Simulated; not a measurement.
# Mo2Al3 at 2 levels of theory: results, times and hardware

The system is a crystal of composition Mo2Al3. A run at the r²SCAN level (10 atoms, 6×6×8 k mesh) finished in 17 s, on 1 thread of an AMD EPYC 9R45 (Zen 5).

Cell: 10 atoms, space group P4/m, edges of 6.472, 6.472 and 3.661 Å, angles of 90°, 15.34 Å³ per atom. Single points with forces and stress, run with an electronic-structure code. Settings: a 6×6×8 k mesh; no spin polarisation. Each run used 1 thread of an AMD EPYC 9R45 (Zen 5).
- PBE (plane waves to 420 eV with PAW; also bands on a path, DOS, Bader charges, populations and fields on a grid): 2.3 min; no gap, pressure 0.0 GPa, largest force 0.002 eV/Å
- r²SCAN (plane waves to 500 eV with PAW): 17 s; no gap, pressure −2.5 GPa, largest force 0.075 eV/Å

No cost ratio is given, since the runs differ in settings.

The r²SCAN run was launched with `dft run input.yaml --threads 1 --pin off --max-ram 2560MiB --backend cpu --events-out ev --progress --plain --runs-dir out`.

Times are wall-clock times, each measured once on a shared host, where other jobs can slow it. The program was a development build of December 2026, and later builds may differ in speed. The results hold for the settings shown, and need not be converged.
